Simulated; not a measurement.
# Timings for MnAu3: LDA, r²SCAN and more

The system is a crystal of composition MnAu3. A run at the r²SCAN level (4 atoms, 10×10×10 k mesh) took 2.2 min, on 4 threads of an Intel Xeon Platinum 8488C (Sapphire Rapids). Every run below took under five minutes.

Cell: 4 atoms, space group R-3m, edges of 8.950 Å, angles of 19.6°, 17.70 Å³ per atom. Single points with forces, stress and bands on a path, run with an electronic-structure code. Settings: all-electron LAPW; a 10×10×10 k mesh; spin-polarised. Each run used 4 threads of an Intel Xeon Platinum 8488C (Sapphire Rapids).
- LDA: 1.7 min; no gap, pressure −12.3 GPa, largest force 0.007 eV/Å, net moment 4.01 μB
- PBEsol: 1.8 min; no gap, pressure −7.8 GPa, largest force 0.090 eV/Å, net moment 4.07 μB
- r²SCAN: 2.2 min; no gap, pressure −2.3 GPa, largest force 0.099 eV/Å, net moment 4.18 μB

No ratio to LDA is drawn for r²SCAN, because of searches for a lower state.

The r²SCAN run was launched with `dft run input.yaml --threads 4 --pin off --max-ram 12288MiB --backend cpu --events-out ev --progress --plain --runs-dir out`.

Each time is the wall time of a single run on a host shared with other jobs, which makes it rough. The program was a development build of December 2026, and later builds may differ in speed. With spin, its times can include a search for a lower state. Results belong to these settings; their convergence is not shown here.
